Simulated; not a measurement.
The cost of calculations on C3H6O3Si

C3H6O3Si (SMILES O[Si]1(O)CC=CO1) has 13 atoms, and is taken here as neutral and with spin multiplicity 1. A run at the CCSD(T)/def2-SVP level (132 basis functions) finished in 20 s, on 4 threads of an Arm Neoverse V1. Every run below took under a minute.

Neighbour distances include: Si–O 1.64 to 1.70 Å, Si–C 1.87 Å, C–O 1.36 Å, C–C 1.34 to 1.51 Å. Single points, computed with an electronic-structure code. Each one ran with 4 threads of an Arm Neoverse V1.

Method   Basis                       Energy (hartree)  Correlation energy (hartree)  HOMO–LUMO gap (eV)  Dipole (D)  Wall time  Notes
PBE0     def2-SVPD (201 functions)   −632.40064        –                             6.57                1.18        5.7 s      also forces
MP2      def2-TZVPP (312 functions)  −632.22931        −1.30686                      –                   –           7.5 s      11 frozen orbitals
CCSD(T)  def2-SVP (132 functions)    −631.50207        −1.11242                      –                   –           20 s       11 frozen orbitals

No ratio to PBE0/def2-SVPD is drawn for MP2/def2-TZVPP or CCSD(T)/def2-SVP, since the runs differ in settings.

Another geometry was used too. Neighbour distances include: Si–O 1.62 to 1.66 Å, Si–C 1.90 Å, C–O 1.37 Å, C–C 1.32 to 1.50 Å. Single point, computed with an electronic-structure code. Settings: def2-SVP (132 functions); no search from other starts. r²SCAN-D4 took 1.8 s on 4 threads of an Arm Neoverse V1. Result: energy −632.65743 hartree.

The CCSD(T)/def2-SVP run was launched with:
    dft run input.yaml --threads 4 --pin off --max-ram 7830MiB --events-out events.jsonl --progress --plain --runs-dir runs

Times are wall-clock times, each measured once on a shared host, where other jobs can slow it. The program was a development build of December 2026, and later builds may differ in speed. Unless noted, its times include a search for a lower state from other starts. The results hold for the settings shown, and need not be converged.
